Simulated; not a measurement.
The cost of calculations on TaTe2

TaTe2 has 3 atoms, and is taken here with a charge of −1 and with spin multiplicity 1. A run at the CCSD(T)/def2-TZVPPD level (177 basis functions) finished in 21 s, on 4 threads of an Arm Neoverse V2, building on an earlier run.

Neighbour distances: Ta–Te 2.53 Å. Single points, run with an electronic-structure code. Settings: no search from other starts; core potential; started from an earlier run. Each run used 4 threads of an Arm Neoverse V2.

Method     Basis                        Energy (hartree)  Correlation energy (hartree)  HOMO–LUMO gap (eV)  Wall time  Notes
BLYP-D4    def2-TZVPD (161 functions)   −593.06909        –                             0.60                1.6 s
PBE-D4     def2-TZVPD (161 functions)   −593.20078        –                             0.60                1.3 s
r²SCAN-D4  def2-TZVPD (161 functions)   −593.40401        –                             0.79                2.9 s
BHLYP-D4   def2-TZVPD (161 functions)   −592.93465        –                             4.13                2.5 s
HSE06-D4   def2-TZVPD (161 functions)   −593.17746        –                             1.57                2.2 s
PBE0-D4    def2-TZVPD (161 functions)   −593.18118        –                             2.34                2.0 s
MP2        def2-TZVPD (161 functions)   −591.75502        −1.28054                      –                   2.0 s      8 frozen orbitals
RPA@PBE    def2-TZVPD (161 functions)   −592.07078        −1.65496                      –                   7.0 s      8 frozen orbitals
CCSD(T)    def2-TZVPPD (177 functions)  −591.79044        −1.31434                      –                   21 s       8 frozen orbitals

No ratio to PBE-D4/def2-TZVPD is drawn for the higher levels, because of different settings or a start from an earlier run.

The CCSD(T)/def2-TZVPPD run was launched with:
    dft run in.yaml --threads 4 --pin off --events-out ev --progress --plain --max-ram 3916MiB

Each time is the wall time of a single run on a shared host, where other jobs can slow it. The times of the program are those of a development build of December 2026. The results hold for the settings shown, and need not be converged.
